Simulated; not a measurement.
# NbH2O4: results and run times by method

NbH2O4 has 7 atoms, and is taken here with a charge of −1 and with spin multiplicity 3, which need not be its ground state. A run at the PBE0-D4/def2-TZVPD level (218 basis functions) needed 22 s, on 4 threads of an Arm Neoverse V2.

Neighbour distances: Nb–O 1.77 to 2.00 Å, O–H 0.96 Å. Single points, run with an electronic-structure code. Settings: def2-TZVPD (218 functions); unrestricted; no search from other starts; core potential. Each run used 4 threads of an Arm Neoverse V2.
- PBE-D4 (started from an earlier run): 14 s; energy −359.09070 hartree
- r²SCAN-D4 (started from an earlier run): 36 s; energy −359.24522 hartree
- PBE0-D4: 22 s; energy −359.00865 hartree

No ratio to PBE-D4 is drawn for r²SCAN-D4 or PBE0-D4, because of different settings or a start from an earlier run. The highest filled level lies above zero in at least one run, where the extra charge is then held only by the finite basis.

The PBE0-D4 run was launched with `dft run in.yaml --threads 4 --pin off --events-out ev --progress --plain --max-ram 3916MiB`.

Each time is the wall time of a single run on a host shared with other jobs, which makes it rough. The program was a development build of December 2026, and later builds may differ in speed. The results hold for the settings shown, and need not be converged.
